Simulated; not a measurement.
# What PBEsol and r²SCAN cost for InCl

The system is a crystal of composition InCl. A relaxation of cell and atoms at the r²SCAN+rVV10 level (6 atoms, 6×6×2 k mesh) finished in 44 s, on 2 threads of an Arm Neoverse V2.

Starting cell: 6 atoms, space group Fm-3m, edges of 4.440, 4.440 and 10.856 Å, angles of 90°, 90° and 120°, 30.89 Å³ per atom. Relaxation of cell and atoms, computed with an electronic-structure code. Settings: plane waves to 500 eV with PAW; a 6×6×2 k mesh; no spin polarisation. r²SCAN+rVV10 took 44 s on 2 threads of an Arm Neoverse V2. Result: relaxed volume 31.55 Å³/atom, gap 1.38 eV.

Starting cell: 6 atoms, space group P1, edges of 4.371, 4.373 and 11.104 Å, angles of 90.4°, 90.6° and 119.6°, 30.75 Å³ per atom. Relaxation of cell and atoms, computed with an electronic-structure code. Settings: plane waves to 420 eV with PAW; a 6×6×2 k mesh; no spin polarisation. PBEsol took 64 s on 2 threads of an Arm Neoverse V2. Result: relaxed volume 30.87 Å³/atom, gap 1.05 eV.

The r²SCAN+rVV10 run was launched with `dft run input.yaml --threads 2 --pin off --max-ram 2211MiB --backend cpu --events-out ev --progress --plain --runs-dir out`.

Each time is the wall time of a single run on a shared host, where other jobs can slow it. The times of the program are those of a development build of December 2026. Gaps are read on the k mesh, which can miss the band edges. The results hold for the settings shown, and need not be converged.
